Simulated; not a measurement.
What PBE and CCSDT(Q) cost for SiO

SiO has 2 atoms, and is taken here with a charge of −1 and with spin multiplicity 4, which need not be its ground state. A run at the CCSDT(Q)/aug-cc-pVDZ level (50 basis functions) needed 52 s, on 1 thread of an Arm Neoverse V2.

Neighbour distances: Si–O 1.56 Å. Single points, run with an electronic-structure code. Settings: unrestricted.

Method    Basis                       Energy (hartree)  Correlation energy (hartree)  Wall time  Hardware                                            Notes
PBE       aug-cc-pVDZ (50 functions)  −364.39908        –                             6.0 s      1 thread, Arm Neoverse V2
r²SCAN    aug-cc-pVDZ (50 functions)  −364.56073        –                             4.3 s      1 thread, Arm Neoverse V2
HF        aug-cc-pVDZ (50 functions)  −363.70273        –                             1.2 s      1 thread, Arm Neoverse V2
B3LYP     aug-cc-pVDZ (50 functions)  −364.63153        –                             1.2 s      1 thread, Arm Neoverse V2
PBE0      aug-cc-pVDZ (50 functions)  −364.41479        –                             1.2 s      1 thread, Arm Neoverse V2
ωB97M-V   aug-cc-pVDZ (50 functions)  −364.56870        –                             5.0 s      1 thread, Arm Neoverse V2
B2PLYP    aug-cc-pVDZ (50 functions)  −364.43187        –                             2.8 s      1 thread, Arm Neoverse V2                           6 frozen orbitals
RPA@PBE   aug-cc-pVDZ (50 functions)  −364.10519        −0.43247                      8.5 s      1 thread, Arm Neoverse V2                           6 frozen orbitals
CCSD      aug-cc-pVDZ (50 functions)  −363.97479        −0.27206                      10 s       1 thread, Arm Neoverse V2                           6 frozen orbitals
CCSD(T)   aug-cc-pVDZ (50 functions)  −363.98678        −0.28405                      11 s       1 thread, Arm Neoverse V2                           6 frozen orbitals
CCSD(T)   aug-cc-pVTZ (96 functions)  −364.08372        −0.34289                      8.5 s      1 × NVIDIA H100 + 2 threads, AMD EPYC 7R13 (Zen 3)  6 frozen orbitals; also forces
CCSDT(Q)  aug-cc-pVDZ (50 functions)  −363.98927        −0.28654                      52 s       1 thread, Arm Neoverse V2                           6 frozen orbitals

No ratio to PBE/aug-cc-pVDZ is drawn for the higher levels, because of different hardware or settings or searches for a lower state. The highest filled level lies above zero in at least one run, where the extra charge is then held only by the finite basis. CCSDT(Q)/aug-cc-pVDZ lies 2.49 millihartree below CCSD(T)/aug-cc-pVDZ. A busy host probably lengthened the run of CCSD(T)/aug-cc-pVTZ.

The CCSDT(Q)/aug-cc-pVDZ run was launched with:
    dft run in.yaml --threads 1 --pin off --events-out ev --progress --plain --max-ram 2393MiB

Each time is the wall time of a single run on a shared host, where other jobs can slow it. Other jobs may have used the GPU too. The program was a development build of December 2026, and later builds may differ in speed. Unless noted, its times include a search for a lower state from other starts. The results hold for the settings shown, and need not be converged.
